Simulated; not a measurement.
# C3H8OSi: results and run times by method

C3H8OSi (SMILES CC1OC[SiH2]1) has 13 atoms, and is taken here as neutral and with spin multiplicity 1. A run at the CCSD(T)/def2-TZVPP level (278 basis functions) took 3.2 min, on 4 threads of an Arm Neoverse V1.

Neighbour distances include: Si–C 1.89 to 1.90 Å, C–O 1.44 to 1.45 Å, C–C 1.51 Å, Si–H 1.49 Å. Single points, run with an electronic-structure code. Each one ran with 4 threads of an Arm Neoverse V1.

| Method | Basis | Energy (hartree) | Correlation energy (hartree) | HOMO–LUMO gap (eV) | Dipole (D) | Wall time | Notes |
| --- | --- | --- | --- | --- | --- | --- | --- |
| PBE-D4 | def2-TZVPP (278 functions) | −483.50149 | – | 4.73 | 1.10 | 2.9 s | also forces |
| r²SCAN-D4 | def2-TZVPP (278 functions) | −483.75133 | – | 5.36 | 1.21 | 5.5 s | also forces |
| PBE0-D4 | def2-TZVPP (278 functions) | −483.54771 | – | 7.04 | – | 3.1 s |  |
| ωB97M-V | def2-TZVPP (278 functions) | −483.77682 | – | 10.96 | 1.40 | 13 s | also forces |
| ωB97X-V | def2-TZVPP (278 functions) | −483.78668 | – | 11.38 | – | 8.5 s |  |
| B2PLYP | def2-TZVPP (278 functions) | −483.60282 | – | – | – | 6.5 s | 9 frozen orbitals |
| MP2 | def2-QZVPP (538 functions) | −483.04264 | −0.93271 | – | – | 28 s | 9 frozen orbitals |
| CCSD(T) | def2-TZVPP (278 functions) | −483.04920 | −0.95734 | – | – | 3.2 min | 9 frozen orbitals |

With matching settings and hardware, r²SCAN-D4/def2-TZVPP took about 1.9 times as long as PBE-D4/def2-TZVPP, and ωB97M-V/def2-TZVPP about 4.3 times. No ratio to PBE-D4/def2-TZVPP is drawn for the other higher levels, since the runs differ in settings.

The CCSD(T)/def2-TZVPP run was launched with `dft run in.yaml --threads 4 --pin off --events-out ev --progress --plain --max-ram 10444MiB`.

Each time is the wall time of a single run on a host shared with other jobs, which makes it rough. The program was a development build of December 2026, and later builds may differ in speed. Unless noted, its times include a search for a lower state from other starts. Results belong to these settings; their convergence is not shown here.
